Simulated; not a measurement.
The cost of calculations on GaSnHOCl2

GaSnHOCl2 has 6 atoms, and is taken here as neutral and with spin multiplicity 1. A run at the CCSD(T)/def2-SVP level (113 basis functions) needed 14 s, on 2 threads of an Intel Xeon 6975P-C (Granite Rapids).

Neighbour distances: Sn–Cl 2.67 to 2.68 Å, Sn–O 2.00 Å, Ga–Cl 2.55 Å, O–H 0.97 Å. Single points, run with an electronic-structure code. Settings: core potential. Hardware for each run: 2 threads of an Intel Xeon 6975P-C (Granite Rapids).

Method   Basis                       Energy (hartree)  Correlation energy (hartree)  Wall time  Notes
MP2      def2-TZVPP (227 functions)  −3132.41684       −1.13764                      9.6 s      24 frozen orbitals
CCSD(T)  def2-SVP (113 functions)    −3131.40178       −0.79019                      14 s       24 frozen orbitals

No cost ratio is given, since the runs differ in settings.

Another geometry was used too. Neighbour distances: Sn–Cl 2.62 Å, Sn–O 2.01 Å, Ga–Cl 2.50 Å, O–H 0.95 Å. Single point, computed with an electronic-structure code. Settings: def2-SVP (113 functions); no search from other starts; core potential. r²SCAN-D4 took 1.5 s on 2 threads of an Intel Xeon 6975P-C (Granite Rapids). Result: energy −3134.93328 hartree, HOMO–LUMO gap 4.16 eV.

The CCSD(T)/def2-SVP run was launched with:
    dft run input.yaml --threads 2 --pin off --max-ram 4350MiB --events-out events.jsonl --progress --plain --runs-dir runs

Each time is the wall time of a single run on a shared host, where other jobs can slow it. The program was a development build of December 2026, and later builds may differ in speed. Unless noted, its times include a search for a lower state from other starts. The results hold for the settings shown, and need not be converged.
